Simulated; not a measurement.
AsN: results and run times by method

AsN has 2 atoms, and is taken here with a charge of +1 and with spin multiplicity 4, which need not be its ground state. A run at the CCSD(T)/def2-QZVPP level (146 basis functions) took 3.0 min, on 1 thread of an Arm Neoverse V2. Every run below took under five minutes.

Neighbour distances: As–N 1.76 Å. Single points, computed with an electronic-structure code. Settings: cc-pVDZ (41 functions); unrestricted. Each one ran with 1 thread of an AMD EPYC 7R13 (Zen 3).

Method   Energy (hartree)  Correlation energy (hartree)  Wall time  Notes
PBE      −2289.65446       –                             4.2 s
B97M-V   −2289.62777       –                             13 s
r²SCAN   −2290.00981       –                             17 s       also forces
HF       −2288.17735       –                             2.2 s
B3LYP    −2290.09340       –                             5.5 s
PBE0     −2289.71996       –                             3.2 s      also forces
ωB97M-V  −2289.91990       –                             13 s       also forces
B2PLYP   −2289.58948       –                             4.8 s      15 frozen orbitals
RPA@PBE  −2288.46148       −0.31894                      6.5 s      15 frozen orbitals

No ratio to PBE is drawn for the higher levels, because of different settings or searches for a lower state.

Another geometry was used too. Neighbour distances: As–N 1.93 Å. Single points, computed with an electronic-structure code. Settings: def2-QZVPP (146 functions). Each run used 1 thread of an Arm Neoverse V2.

Method   Energy (hartree)  Correlation energy (hartree)  Wall time  Notes
PBE      −2289.77073       –                             15 s       unrestricted
CCSD(T)  −2288.53847       −0.26612                      3.0 min    15 frozen orbitals; restricted open-shell

No ratio is drawn from the two times, since the runs differ in settings.

The CCSD(T)/def2-QZVPP run was launched with:
    dft run in.yaml --threads 1 --pin off --events-out ev --progress --plain --max-ram 2393MiB

Each time is the wall time of a single run on a host shared with other jobs, which makes it rough. The program was a development build of December 2026, and later builds may differ in speed. Unless noted, its times include a search for a lower state from other starts. The results hold for the settings shown, and need not be converged.
